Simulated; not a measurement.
# How long does HSE06 take for Ti2N?

The system is a crystal of composition Ti2N. A run at the HSE06 level (6 atoms, 6×6×8 k mesh) needed 5.5 min, on 2 threads of an Intel Xeon Platinum 8259CL (Cascade Lake). Every run below took under ten minutes.

Starting cell: 6 atoms, space group P4_2/mnm, edges of 4.942, 4.942 and 3.030 Å, angles of 90°, 12.33 Å³ per atom. Relaxations of cell and atoms, computed with an electronic-structure code. Settings: an 8×8×12 k mesh; no spin polarisation.

| Method | Basis | Relaxed volume (Å³/atom) | Gap (eV) | Wall time | Hardware | Notes |
| --- | --- | --- | --- | --- | --- | --- |
| PBE | PAW, 420 eV | 12.40 | none | 2.7 min | 1 thread, Arm Neoverse N1 | also fields on a grid |
| r²SCAN | PAW, 500 eV | 12.27 | none | 1.9 min | 1 thread, Arm Neoverse V2 |  |

No ratio is drawn from the two times, since the runs differ in hardware and settings.

Another cell: 6 atoms, space group P4_2/mnm, edges of 4.945, 4.945 and 3.034 Å, angles of 90°, 12.37 Å³ per atom. Single points with forces and stress, run with an electronic-structure code.

| Method | Basis | k mesh | Gap (eV) | Pressure (GPa) | Largest force (eV/Å) | Net moment (μB) | Wall time | Hardware | Notes |
| --- | --- | --- | --- | --- | --- | --- | --- | --- | --- |
| PBE+U | PAW, 420 eV | 4×4×6 | none | 4.4 | 0.096 | 0.90 | 7.7 s | 2 threads, Arm Neoverse V1 | U = 3 eV on Ti; spin-polarised; total moment held |
| HSE06 | PAW, 500 eV | 6×6×8 | none | −5.7 | 0.165 | – | 5.5 min | 2 threads, Intel Xeon Platinum 8259CL (Cascade Lake) | no spin polarisation; also Bader charges and fields on a grid |

No cost ratio is given, since the runs differ in hardware and settings.

The HSE06 run was launched with `dft run input.yaml --threads 2 --pin off --max-ram 4096MiB --backend cpu --events-out ev --progress --plain --runs-dir out`.

Each time is the wall time of a single run on a shared host, where other jobs can slow it. The program was a development build of December 2026, and later builds may differ in speed. The results hold for the settings shown, and need not be converged.
